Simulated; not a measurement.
# What PBE and CCSD(T) cost for Ti2H8O8

Ti2H8O8 has 18 atoms, and is taken here as neutral and with spin multiplicity 1. A run at the CCSD(T)/def2-TZVPP level took 82 s, on one NVIDIA H100 GPU and 4 threads of an AMD EPYC 7R13 (Zen 3). Every run below took under five minutes.

Neighbour distances: Ti–Ti 3.15 Å, Ti–O 1.77 to 2.34 Å, Ti–H 2.09 to 2.37 Å, O–H 0.96 to 1.14 Å. The geometry comes from a search for a transition state. Single points, computed with an electronic-structure code. Settings: def2-TZVPP. Each one ran with one NVIDIA H100 GPU and 4 threads of an AMD EPYC 7R13 (Zen 3).

| Method | Energy (hartree) | Dipole (D) | Wall time | Notes |
| --- | --- | --- | --- | --- |
| PBE-D4 | −2305.26616 | 1.63 | 6.9 s | also forces |
| r²SCAN-D4 | −2305.97961 | 1.68 | 7.2 s | also forces |
| B3LYP-D4 | −2306.35062 | 1.68 | 7.9 s | also forces |
| PBE0-D4 | −2305.24710 | 1.70 | 6.2 s | also forces |
| ωB97M-V | −2305.98078 | 1.69 | 11 s | also forces |
| PBE-QIDH | −2304.92973 | – | 8.7 s |  |
| MP2 | −2303.90565 | – | 5.5 s |  |
| CCSD(T) | −2304.03255 | – | 82 s |  |

No ratio to PBE-D4 is drawn for the higher levels, because of different settings or a GPU on a shared host.

Each time is the wall time of a single run on a shared host, where other jobs can slow it. Other jobs may have used the GPU too. The program was a development build of December 2026, and later builds may differ in speed. Unless noted, its times include a search for a lower state from other starts. Results belong to these settings; their convergence is not shown here.
